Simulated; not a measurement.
# The cost of calculations on C3H7F3Si

C3H7F3Si (SMILES C[SiH](C)C(F)(F)F) has 14 atoms, and is taken here as neutral and with spin multiplicity 1. A run at the CCSD(T)/def2-SVP level (137 basis functions) finished in 25 s, on 4 threads of an Arm Neoverse V1. Every run below took under a minute.

Neighbour distances: Si–C 1.88 to 1.94 Å, C–F 1.36 to 1.37 Å, Si–H 1.50 Å, C–H 1.11 Å. Single points, computed with an electronic-structure code. Each run used 4 threads of an Arm Neoverse V1.
- MP2 (def2-TZVPP, 326 functions; 11 frozen orbitals): 6.9 s; energy −706.52804 hartree, correlation energy −1.38330 hartree
- CCSD(T) (def2-SVP, 137 functions; 11 frozen orbitals): 25 s; energy −705.68727 hartree, correlation energy −1.15363 hartree

No ratio is drawn from the two times, since the runs differ in settings.

Another geometry was used too. Neighbour distances: Si–C 1.89 to 1.96 Å, C–F 1.35 Å, Si–H 1.47 Å, C–H 1.09 Å. Single point, run with an electronic-structure code. Settings: def2-SVP (137 functions); no search from other starts. r²SCAN-D4 took 1.7 s on 4 threads of an Arm Neoverse V1. Result: energy −706.94846 hartree.

The CCSD(T)/def2-SVP run was launched with `dft run input.yaml --threads 4 --pin off --max-ram 7830MiB --events-out events.jsonl --progress --plain --runs-dir runs`.

Times are wall-clock times, each measured once on a host shared with other jobs, which makes it rough. The program was a development build of December 2026, and later builds may differ in speed. Unless noted, its times include a search for a lower state from other starts. The results hold for the settings shown, and need not be converged.
